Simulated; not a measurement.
# What PBE and HSE06 cost for As7P9

The system is a periodic cell of composition As7P9. A run at the HSE06 level (16 atoms, 2×2×2 k mesh) needed 2.8 min, on 4 threads of an Intel Xeon at 2.7 GHz. Every run below took under five minutes.

Cell: 16 atoms, space group P1, edges of 6.947, 7.030 and 7.440 Å, angles of 68.8°, 69.3° and 75.3°, 19.60 Å³ per atom. Single points with bands on a path, computed with an electronic-structure code. Settings: no spin polarisation. Each run used 4 threads of an Intel Xeon at 2.7 GHz.
- PBE-D3(BJ) (plane waves to 420 eV with PAW; 2×2×2 mesh; also forces and stress): 6.8 s; no gap, pressure −0.3 GPa, largest force 0.106 eV/Å
- r²SCAN (plane waves to 500 eV with PAW; 6×6×6 mesh; also forces and stress): 2.7 min; no gap, pressure 2.1 GPa, largest force 0.460 eV/Å
- HSE06 (plane waves to 420 eV with PAW; 2×2×2 mesh; also fields on a grid): 2.8 min; gap 0.34 eV

No ratio to PBE-D3(BJ) is drawn for r²SCAN or HSE06, since the runs differ in settings. HSE06 gives a gap of 0.34 eV where PBE-D3(BJ) gives none.

The HSE06 run was launched with `dft run input.yaml --threads 4 --pin off --max-ram 10240MiB --backend cpu --events-out ev --progress --plain --runs-dir out`.

Each time is the wall time of a single run on a host shared with other jobs, which makes it rough. The program was a development build of December 2026, and later builds may differ in speed. Gaps are read on the k mesh, which can miss the band edges. The 2×2×2 mesh is coarse, and a denser one would cost more. The results hold for the settings shown, and need not be converged.
